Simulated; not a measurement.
# What PBE and CCSD(T) cost for LiCl

LiCl has 2 atoms, and is taken here with a charge of −1 and with spin multiplicity 2. A run at the CCSD(T)/def2-QZVPPD level (109 basis functions) finished in 3.4 s, on 2 threads of an Arm Neoverse V2. Every run below took under ten seconds.

Neighbour distances: Li–Cl 2.13 Å. Single points, run with an electronic-structure code. Settings: unrestricted. Each one ran with 2 threads of an Arm Neoverse V2.

| Method | Basis | Energy (hartree) | Correlation energy (hartree) | Wall time | Notes |
| --- | --- | --- | --- | --- | --- |
| LDA | def2-TZVPPD | −466.20092 | – | 0.35 s |  |
| PBE-D4 | def2-TZVPPD | −467.61909 | – | 1.8 s |  |
| r²SCAN-D4 | def2-TZVPPD | −467.79441 | – | 1.4 s |  |
| B3LYP-D4 | def2-TZVPPD | −467.85825 | – | 0.69 s |  |
| PBE0-D4 | def2-SVPD (39 functions) | −467.50865 | – | 0.58 s |  |
| ωB97M-V | def2-TZVPPD | −467.79069 | – | 2.6 s |  |
| B2PLYP | def2-TZVPPD | −467.69530 | – | 1.0 s | 5 frozen orbitals |
| CCSD(T) | def2-TZVPPD | −467.32557 | −0.26620 | 0.96 s | 5 frozen orbitals |
| CCSD(T) | def2-QZVPPD (109 functions) | −467.36186 | −0.28835 | 3.4 s | 5 frozen orbitals |

No ratio to PBE-D4/def2-TZVPPD is drawn for the higher levels, because of different settings or searches for a lower state.

The CCSD(T)/def2-QZVPPD run was launched with `dft run input.yaml --threads 2 --pin off --max-ram 5120MiB --backend cpu --events-out ev --progress --plain --runs-dir out`.

Each time is the wall time of a single run on a host shared with other jobs, which makes it rough. The program was a development build of December 2026, and later builds may differ in speed. Unless noted, its times include a search for a lower state from other starts. Results belong to these settings; their convergence is not shown here.
